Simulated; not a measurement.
# C4H5BrGeO: results and run times by method

C4H5BrGeO (SMILES O=[C]1C=C[CH2][GeH]1[Br]) has 12 atoms, and is taken here as neutral and with spin multiplicity 1. A run at the CCSD(T)/def2-SVP level (159 basis functions) finished in 72 s, on 4 threads of an Arm Neoverse V1. Every run below took under five minutes.

Neighbour distances include: Ge–Br 2.33 Å, Ge–C 1.98 to 2.03 Å, C–O 1.21 Å, C–C 1.35 to 1.51 Å. Single points, computed with an electronic-structure code. Each run used 4 threads of an Arm Neoverse V1.
- MP2 (def2-TZVPP, 321 functions; 23 frozen orbitals): 15 s; energy −4878.52108 hartree, correlation energy −1.38359 hartree
- CCSD(T) (def2-SVP, 159 functions; 23 frozen orbitals): 72 s; energy −4877.51961 hartree, correlation energy −1.22706 hartree

No cost ratio is given, since the runs differ in settings.

Another geometry was used too. Neighbour distances include: Ge–Br 2.30 Å, Ge–C 2.01 to 2.06 Å, C–O 1.20 Å, C–C 1.34 to 1.49 Å. Single point, computed with an electronic-structure code. Settings: def2-SVP (159 functions); no search from other starts. r²SCAN-D4 took 2.8 s on 4 threads of an Arm Neoverse V1. Result: energy −4880.94987 hartree.

The CCSD(T)/def2-SVP run was launched with `dft run input.yaml --threads 4 --pin off --max-ram 7830MiB --events-out events.jsonl --progress --plain --runs-dir runs`.

Times are wall-clock times, each measured once on a host shared with other jobs, which makes it rough. The times of the program are those of a development build of December 2026. Unless noted, its times include a search for a lower state from other starts. The results hold for the settings shown, and need not be converged.
